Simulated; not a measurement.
# The cost of calculations on Si2H4SOClF

Si2H4SOClF (SMILES O[SiH](F)S[SiH2]Cl) has 10 atoms, and is taken here as neutral and with spin multiplicity 1. A run at the CCSD(T)/def2-TZVPP level (286 basis functions) took 9.5 s, on one NVIDIA H100 GPU and 2 threads of an AMD EPYC 7R13 (Zen 3). Every run below took under ten seconds.

Neighbour distances include: Si–Cl 2.05 Å, Si–S 2.13 Å, Si–F 1.59 Å, Si–O 1.62 Å. Single points, run with an electronic-structure code. Each run used one NVIDIA H100 GPU and 2 threads of an AMD EPYC 7R13 (Zen 3).

| Method | Basis | Energy (hartree) | Correlation energy (hartree) | HOMO–LUMO gap (eV) | Dipole (D) | Wall time | Notes |
| --- | --- | --- | --- | --- | --- | --- | --- |
| PBE-D4 | def2-TZVPP (286 functions) | −1614.38427 | – | 5.75 | 1.72 | 4.2 s | also forces |
| r²SCAN-D4 | def2-TZVPP (286 functions) | −1615.03262 | – | 6.40 | 1.76 | 4.2 s | also forces |
| PBE0-D4 | def2-TZVPP (286 functions) | −1614.51232 | – | 7.87 | – | 3.8 s |  |
| ωB97M-V | def2-TZVPP (286 functions) | −1615.08498 | – | 11.85 | 1.78 | 3.7 s | also forces |
| ωB97X-V | def2-TZVPP (286 functions) | −1614.93416 | – | 12.32 | – | 3.4 s |  |
| B2PLYP | def2-TZVPP (286 functions) | −1614.61708 | – | – | – | 6.5 s | 22 frozen orbitals |
| MP2 | def2-QZVPP (514 functions) | −1613.14040 | −1.18943 | – | – | 6.0 s | 22 frozen orbitals |
| CCSD(T) | def2-TZVPP (286 functions) | −1613.08530 | −1.18529 | – | – | 9.5 s | 22 frozen orbitals |

No ratio to PBE-D4/def2-TZVPP is drawn for the higher levels, because of different settings or a GPU on a shared host.

The CCSD(T)/def2-TZVPP run was launched with `dft run in.yaml --threads 2 --pin off --events-out ev --progress --plain --max-ram 22528MiB --backend cuda --devices 0, --max-vram 18GiB`.

Times are wall-clock times, each measured once on a shared host, where other jobs can slow it. Other jobs may have used the GPU too. The program was a development build of December 2026, and later builds may differ in speed. Unless noted, its times include a search for a lower state from other starts. Results belong to these settings; their convergence is not shown here.
